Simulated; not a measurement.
# The cost of calculations on ZnAlH2

ZnAlH2 (SMILES [AlH2][Zn]) has 4 atoms, and is taken here as neutral and with spin multiplicity 2. A run at the CCSD(T)/def2-TZVPP level (134 basis functions) finished in 33 s, on 2 threads of an Arm Neoverse V1. Every run below took under a minute.

Neighbour distances: Zn–Al 2.67 Å, Al–H 1.60 Å. Single points, computed with an electronic-structure code. Settings: def2-TZVPP (134 functions); unrestricted. Hardware for each run: 2 threads of an Arm Neoverse V1.
- PBE-D4: 2.4 s; energy −2022.57169 hartree
- r²SCAN-D4: 6.5 s; energy −2022.93023 hartree
- B3LYP-D4: 3.5 s; energy −2023.06144 hartree
- PBE0-D4: 3.8 s; energy −2022.61059 hartree
- ωB97M-V: 13 s; energy −2022.84718 hartree
- CCSD(T) (14 frozen orbitals): 33 s; energy −2021.40464 hartree, correlation energy −0.55845 hartree

No ratio to PBE-D4 is drawn for the higher levels, because of different settings or searches for a lower state.

The CCSD(T) run was launched with `dft run in.yaml --threads 2 --pin off --events-out ev --progress --plain --max-ram 4352MiB`.

Times are wall-clock times, each measured once on a shared host, where other jobs can slow it. The program was a development build of December 2026, and later builds may differ in speed. Unless noted, its times include a search for a lower state from other starts. Results belong to these settings; their convergence is not shown here.
